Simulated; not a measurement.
# Ga9: results and run times by method

Ga9 has 9 atoms, and is taken here with a charge of −1 and with spin multiplicity 1. A run at the PBE0-D4/def2-SVP level (288 basis functions) needed 31 s, on 4 threads of an Arm Neoverse V2. Every run below took under a minute.

Neighbour distances: Ga–Ga 2.47 to 2.95 Å. Single points, run with an electronic-structure code. Settings: def2-SVP (288 functions); no search from other starts. Each one ran with 4 threads of an Arm Neoverse V2.
- PBE-D4 (started from an earlier run): 12 s; energy −17319.21308 hartree, HOMO–LUMO gap 0.09 eV
- PBE0-D4: 31 s; energy −17319.51996 hartree, HOMO–LUMO gap 1.19 eV

No cost ratio is given, since the runs differ in settings.

The PBE0-D4 run was launched with `dft run in.yaml --threads 4 --pin off --events-out ev --progress --plain --max-ram 6963MiB`.

Each time is the wall time of a single run on a shared host, where other jobs can slow it. The program was a development build of December 2026, and later builds may differ in speed. Results belong to these settings; their convergence is not shown here.
